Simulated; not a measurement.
# CH4AlN at 11 levels of theory: results, times and hardware

CH4AlN (SMILES [CH2]1[NH][AlH]1) has 7 atoms, and is taken here as neutral and with spin multiplicity 1. A run at the CCSD(T)/def2-TZVPP level (160 basis functions) needed 11 s, on 2 threads of an Arm Neoverse V2. Every run below took under a minute.

Neighbour distances include: Al–N 1.72 Å, Al–C 1.92 Å, C–N 1.51 Å, Al–H 1.57 Å. Single points, run with an electronic-structure code. Hardware for each run: 2 threads of an Arm Neoverse V2.

| Method | Basis | Energy (hartree) | Correlation energy (hartree) | HOMO–LUMO gap (eV) | Dipole (D) | Wall time | Notes |
| --- | --- | --- | --- | --- | --- | --- | --- |
| LDA | def2-TZVPP (160 functions) | −335.80611 | – | 3.64 | – | 0.70 s |  |
| BLYP-D4 | def2-TZVPP (160 functions) | −337.66253 | – | 3.68 | – | 1.2 s |  |
| B97M-V | def2-TZVPP (160 functions) | −337.62147 | – | 4.10 | – | 4.7 s |  |
| r²SCAN-D4 | def2-TZVPP (160 functions) | −337.60347 | – | 4.25 | 0.73 | 2.6 s | also forces |
| HSE06-D4 | def2-TZVPP (160 functions) | −337.44864 | – | 4.93 | – | 1.6 s |  |
| PBE0-D4 | def2-TZVPP (160 functions) | −337.46016 | – | 5.70 | – | 1.4 s |  |
| r²SCANh-D4 | def2-TZVPP (160 functions) | −337.59607 | – | 4.97 | – | 2.5 s |  |
| B2PLYP | def2-TZVPP (160 functions) | −337.48884 | – | – | – | 2.2 s | 7 frozen orbitals |
| MP2 | def2-QZVPP (304 functions) | −337.05257 | −0.49130 | – | – | 7.5 s | 7 frozen orbitals |
| RPA@PBE | def2-TZVPP (160 functions) | −337.28478 | −0.77007 | – | – | 2.5 s | 7 frozen orbitals |
| CCSD(T) | def2-TZVPP (160 functions) | −337.05328 | −0.50400 | – | – | 11 s | 7 frozen orbitals |

With matching settings and hardware, B2PLYP/def2-TZVPP took about 1.8 times as long as BLYP-D4/def2-TZVPP, RPA@PBE/def2-TZVPP about 2.0 times and CCSD(T)/def2-TZVPP about 8.8 times. No ratio to BLYP-D4/def2-TZVPP is drawn for r²SCAN-D4/def2-TZVPP or MP2/def2-QZVPP, since the runs differ in settings.

The CCSD(T)/def2-TZVPP run was launched with `dft run in.yaml --threads 2 --pin off --events-out ev --progress --plain --max-ram 4352MiB`.

Each time is the wall time of a single run on a host shared with other jobs, which makes it rough. The times of the program are those of a development build of December 2026. Unless noted, its times include a search for a lower state from other starts. Results belong to these settings; their convergence is not shown here.
